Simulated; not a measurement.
# C6H9GaO3S6 at 3 levels of theory: results, times and hardware

C6H9GaO3S6 has 25 atoms, and is taken here as neutral and with spin multiplicity 3, which need not be its ground state. A run at the PBE0-D4/def2-TZVP level (603 basis functions) finished in 12 s, on one NVIDIA H100 GPU and 2 threads of an AMD EPYC 7R13 (Zen 3). Every run below took under a minute.

Neighbour distances: Ga–S 2.42 to 2.48 Å, C–S 1.71 Å, C–O 1.32 to 1.43 Å, C–H 1.10 Å. Single points, computed with an electronic-structure code. Settings: def2-TZVP (603 functions); unrestricted; no search from other starts; density fitting. Each run used one NVIDIA H100 GPU and 2 threads of an AMD EPYC 7R13 (Zen 3).
- PBE-D4 (started from an earlier run): 19 s; energy −4772.20796 hartree
- r²SCAN-D4 (started from an earlier run): 12 s; energy −4773.60030 hartree
- PBE0-D4: 12 s; energy −4772.42749 hartree

No ratio to PBE-D4 is drawn for r²SCAN-D4 or PBE0-D4, because of different settings or a start from an earlier run.

The PBE0-D4 run was launched with `dft run in.yaml --threads 2 --pin off --events-out ev --progress --plain --max-ram 20480MiB --backend cuda --devices 0, --max-vram 18GiB`.

Each time is the wall time of a single run on a shared host, where other jobs can slow it. Other jobs may have used the GPU too. The times of the program are those of a development build of December 2026. The results hold for the settings shown, and need not be converged.
